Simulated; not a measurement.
How long does r²SCAN take for BGeSiH6F?

BGeSiH6F has 10 atoms, and is taken here as neutral and with spin multiplicity 1. A run at the r²SCAN-D4/def2-SVP level (108 basis functions) needed 1.7 s, on 2 threads of an Arm Neoverse V2. Every run below took under ten seconds.

Neighbour distances include: Ge–F 1.88 Å, B–Ge 2.22 Å, B–Si 1.89 Å, Si–H 1.48 Å. No bond of normal length joins BGeSiH4F, H and H, which come within 0.80 Å. Single points, computed with an electronic-structure code. Hardware for each run: 2 threads of an Arm Neoverse V2.

Method     Basis                     Energy (hartree)  Wall time  Notes
r²SCAN-D4  def2-SVP (108 functions)  −2494.17838       1.7 s      no search from other starts
HF         STO-3G (43 functions)     −2463.08725       0.20 s

No cost ratio is given, since the runs differ in settings.

The r²SCAN-D4/def2-SVP run was launched with:
    dft run input.yaml --threads 2 --pin off --max-ram 4350MiB --events-out events.jsonl --progress --plain --runs-dir runs

Each time is the wall time of a single run on a shared host, where other jobs can slow it. The times of the program are those of a development build of December 2026. Unless noted, its times include a search for a lower state from other starts. Results belong to these settings; their convergence is not shown here.
